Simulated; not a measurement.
# How long does r²SCAN take for Lu3Ir2Ge3?

The system is a crystal of composition Lu3Ir2Ge3. A run at the r²SCAN level (16 atoms, 8×8×3 k mesh) finished in 2.5 min, on 1 thread of an AMD EPYC 9R45 (Zen 5), building on an earlier run. Every run below took under ten minutes.

Cell: 16 atoms, space group Cmcm, edges of 5.470, 5.470 and 13.854 Å, angles of 90°, 90° and 134.6°, 18.46 Å³ per atom. Single point with forces, stress, DOS, populations and fields on a grid, run with an electronic-structure code. Settings: plane waves to 500 eV with PAW; an 8×8×3 k mesh; no spin polarisation; started from an earlier run. r²SCAN took 2.5 min on 1 thread of an AMD EPYC 9R45 (Zen 5). Result: no gap, pressure 4.5 GPa, largest force 0.184 eV/Å.

Another cell: 16 atoms, space group Cmcm, edges of 4.253, 5.509 and 13.950 Å, angles of 90°, 90° and 67.3°, 18.84 Å³ per atom. Single point with forces, stress, DOS, populations and fields on a grid, computed with an electronic-structure code. Settings: plane waves to 420 eV with PAW; an 8×8×3 k mesh; no spin polarisation; started from an earlier run. PBE took 7.0 min on 1 thread of an Arm Neoverse V1. Result: no gap, pressure 4.1 GPa, largest force 0.233 eV/Å.

The r²SCAN run was launched with `dft run input.yaml --threads 1 --pin off --max-ram 2560MiB --backend cpu --events-out ev --progress --plain --runs-dir out`.

Times are wall-clock times, each measured once on a shared host, where other jobs can slow it. The times of the program are those of a development build of December 2026. The results hold for the settings shown, and need not be converged.
